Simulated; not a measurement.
Timings for C5H7F3S: HF and r²SCAN

C5H7F3S (SMILES CC1(SC(F)(F)F)CC1) has 16 atoms, and is taken here as neutral and with spin multiplicity 1. A run at the r²SCAN-D4/def2-SVP level (165 basis functions) needed 2.8 s, on 4 threads of an Arm Neoverse V1. Every run below took under ten seconds.

Neighbour distances: C–S 1.82 Å, C–F 1.33 to 1.34 Å, C–C 1.50 to 1.51 Å, C–H 1.08 to 1.09 Å. Single points, run with an electronic-structure code. Each one ran with 4 threads of an Arm Neoverse V1.

Method     Basis                     Energy (hartree)  Wall time  Notes
r²SCAN-D4  def2-SVP (165 functions)  −891.68194        2.8 s      no search from other starts
HF         STO-3G (56 functions)     −878.38643        0.28 s

No ratio is drawn from the two times, since the runs differ in settings.

The r²SCAN-D4/def2-SVP run was launched with:
    dft run input.yaml --threads 4 --pin off --max-ram 7830MiB --events-out events.jsonl --progress --plain --runs-dir runs

Times are wall-clock times, each measured once on a host shared with other jobs, which makes it rough. The times of the program are those of a development build of December 2026. Unless noted, its times include a search for a lower state from other starts. Results belong to these settings; their convergence is not shown here.
